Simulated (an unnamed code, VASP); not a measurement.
# What r²SCAN cost for HfW9

The system is a slab of composition HfW9. A relaxation of the atoms at the r²SCAN level (10 atoms, 12×8×1 k mesh) took 3.3 min in the unnamed code, on 4 threads of an Intel Xeon 6975P-C (Granite Rapids).

Starting cell: 10 atoms, edges of 3.169, 4.482 and 20.963 Å, angles of 90°. Relaxation of the atoms, computed with the unnamed code. Further output: fields on a grid. Settings: plane waves to 500 eV with PAW (an earlier set); a 12×8×1 k mesh; no spin polarisation. r²SCAN took 3.3 min on 4 threads of an Intel Xeon 6975P-C (Granite Rapids). Result: no gap.

Another structure of this composition: 10 atoms, edges of 3.184, 4.502 and 21.005 Å, angles of 90°. Single point with forces and stress, computed with VASP 6.6.1. Settings: plane waves to 400 eV with PAW (Hf_pv, W_sv); a 12×8×1 k mesh; no spin polarisation; PBE. Result: no gap, largest force 0.032 eV/Å.

The r²SCAN run was launched with `dft run input.yaml --threads 4 --pin off --max-ram 10240MiB --backend cpu --events-out ev --progress --plain --runs-dir out`.

Times are wall-clock times, each measured once on a host shared with other jobs, which makes it rough. The times of the unnamed code are those of a development build of December 2026. Results belong to these settings; their convergence is not shown here.
